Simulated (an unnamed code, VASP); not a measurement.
# HBr: results and run times by method

The system is a crystal of composition HBr. A run at the HSE06 level (8 atoms, 4×4×2 k mesh) took 62 s in the unnamed code, on 4 threads of an Arm Neoverse V2.

Cell: 8 atoms, space group Pnma, edges of 5.261, 5.347 and 6.120 Å, angles of 90°, 21.52 Å³ per atom. Single points with forces, stress and bands on a path, run with the unnamed code. Settings: no spin polarisation. Hardware for each run: 4 threads of an Arm Neoverse V2.
- PBE (plane waves to 420 eV with PAW; 6×6×4 mesh; also fields on a grid): 13 s; gap 4.62 eV, pressure 1.7 GPa, largest force 0.263 eV/Å
- r²SCAN (plane waves to 500 eV with PAW; 6×6×4 mesh): 11 s; gap 5.24 eV, pressure 0.6 GPa, largest force 0.039 eV/Å
- HSE06 (plane waves to 420 eV with PAW; 4×4×2 mesh): 62 s; gap 5.93 eV, pressure 1.0 GPa, largest force 0.161 eV/Å
- PBE0 (plane waves to 420 eV with PAW; 4×4×2 mesh): 60 s; gap 6.65 eV, pressure 0.9 GPa, largest force 0.168 eV/Å

No ratio to PBE is drawn for r²SCAN, HSE06 or PBE0, since the runs differ in settings.

Starting cell: 8 atoms, edges of 5.304, 5.216 and 6.583 Å, angles of 90°, 22.76 Å³ per atom. Relaxation of cell and atoms, computed with VASP 6.6.1. Settings: plane waves to 550 eV with PAW (Br, H); a 4×4×4 k mesh; no spin polarisation; r²SCAN+rVV10. Result: relaxed volume 21.60 Å³/atom, gap 5.14 eV.

r²SCAN+rVV10 includes a first relaxation with PBE.

The HSE06 run was launched with `dft run input.yaml --threads 4 --pin off --max-ram 5529MiB --backend cpu --events-out ev --progress --plain --runs-dir out`.

Each time is the wall time of a single run on a host shared with other jobs, which makes it rough. The times of the unnamed code are those of a development build of December 2026. Gaps are read on the k mesh, which can miss the band edges. Results belong to these settings; their convergence is not shown here.
